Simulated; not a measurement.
# C2H7O: results and run times by method

C2H7O has 10 atoms, and is taken here with a charge of +1 and with spin multiplicity 1. A run at the CCSD(T)/def2-TZVPP level (191 basis functions) finished in 39 s, on 2 threads of an Arm Neoverse V2. Every run below took under a minute.

Neighbour distances include: C–O 1.48 Å, C–C 1.31 Å, O–H 0.98 Å, C–H 1.08 Å. No bond of normal length joins C2H5O and H2, which come within 3.03 Å. Single points, run with an electronic-structure code. Settings: def2-TZVPP (191 functions). Hardware for each run: 2 threads of an Arm Neoverse V2.
- PBE-D4: 1.3 s; energy −155.14361 hartree
- r²SCAN-D4: 2.6 s; energy −155.24650 hartree
- B3LYP-D4: 1.8 s; energy −155.35447 hartree
- PBE0-D4: 1.8 s; energy −155.15560 hartree, HOMO–LUMO gap 8.38 eV
- ωB97M-V: 6.0 s; energy −155.25796 hartree
- CCSD(T) (3 frozen orbitals): 39 s; energy −155.03476 hartree, correlation energy −0.64644 hartree

On like hardware and at like settings, r²SCAN-D4 took about 2.0 times as long as PBE-D4, ωB97M-V about 4.6 times and CCSD(T) about 30 times.

The CCSD(T) run was launched with `dft run in.yaml --threads 2 --pin off --events-out ev --progress --plain --max-ram 4352MiB`.

Each time is the wall time of a single run on a shared host, where other jobs can slow it. The times of the program are those of a development build of December 2026. Unless noted, its times include a search for a lower state from other starts. Results belong to these settings; their convergence is not shown here.
